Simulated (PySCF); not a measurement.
# What PBE and ωB97X cost for AgSiF4

AgSiF4 has 6 atoms, and is taken here with a charge of +1 and with spin multiplicity 1. A run at the ωB97X-D3(BJ)/def2-TZVP level (201 basis functions) took 9.3 s in PySCF, on 1 thread of an Arm Neoverse V1. Every run below took under a minute.

Neighbour distances: Ag–F 2.29 Å, Si–F 1.57 to 1.65 Å. Single points, run with PySCF 2.14.0 (with in-house routines). Settings: density fitting; core potential. Each run used 1 thread of an Arm Neoverse V1.

| Method | Basis | Energy (hartree) | HOMO–LUMO gap (eV) | Wall time |
| --- | --- | --- | --- | --- |
| PBE-D3(BJ) | def2-TZVP (201 functions) | −835.52147 | 4.08 | 18 s |
| BHandHLYP | def2-SVPD (150 functions) | −835.18599 | 9.90 | 7.2 s |
| ωB97X-D3(BJ) | def2-TZVP (201 functions) | −836.12877 | 11.95 | 9.3 s |

At the same numerical settings on the same kind of machine, ωB97X-D3(BJ)/def2-TZVP took about 0.51 times as long as PBE-D3(BJ)/def2-TZVP. A ratio under one can come from fewer iterations or a quieter host. No ratio to PBE-D3(BJ)/def2-TZVP is drawn for BHandHLYP/def2-SVPD, since the runs differ in settings.

Times are wall-clock times, each measured once on a host shared with other jobs, which makes it rough. The results hold for the settings shown, and need not be converged.
